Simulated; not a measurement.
# Timings for CH3AlF2Ga: HF and r²SCAN

CH3AlF2Ga has 8 atoms, and is taken here with a charge of +1 and with spin multiplicity 1. A run at the r²SCAN-D4/def2-SVP level (107 basis functions) finished in 1.9 s, on 2 threads of an Intel Xeon Platinum 8259CL (Cascade Lake).

Neighbour distances include: Ga–Al 2.94 Å, Ga–C 2.08 Å, Al–F 1.62 to 1.72 Å, Al–C 2.01 Å. Single points, run with an electronic-structure code. Each one ran with 2 threads of an Intel Xeon Platinum 8259CL (Cascade Lake).

| Method | Basis | Energy (hartree) | HOMO–LUMO gap (eV) | Wall time | Notes |
| --- | --- | --- | --- | --- | --- |
| r²SCAN-D4 | def2-SVP (107 functions) | −2406.10579 | 5.30 | 1.9 s | no search from other starts |
| HF | STO-3G (45 functions) | −2375.06264 | – | 0.42 s |  |

No ratio is drawn from the two times, since the runs differ in settings.

The r²SCAN-D4/def2-SVP run was launched with `dft run input.yaml --threads 2 --pin off --max-ram 4350MiB --events-out events.jsonl --progress --plain --runs-dir runs`.

Times are wall-clock times, each measured once on a shared host, where other jobs can slow it. The times of the program are those of a development build of December 2026. Unless noted, its times include a search for a lower state from other starts. Results belong to these settings; their convergence is not shown here.
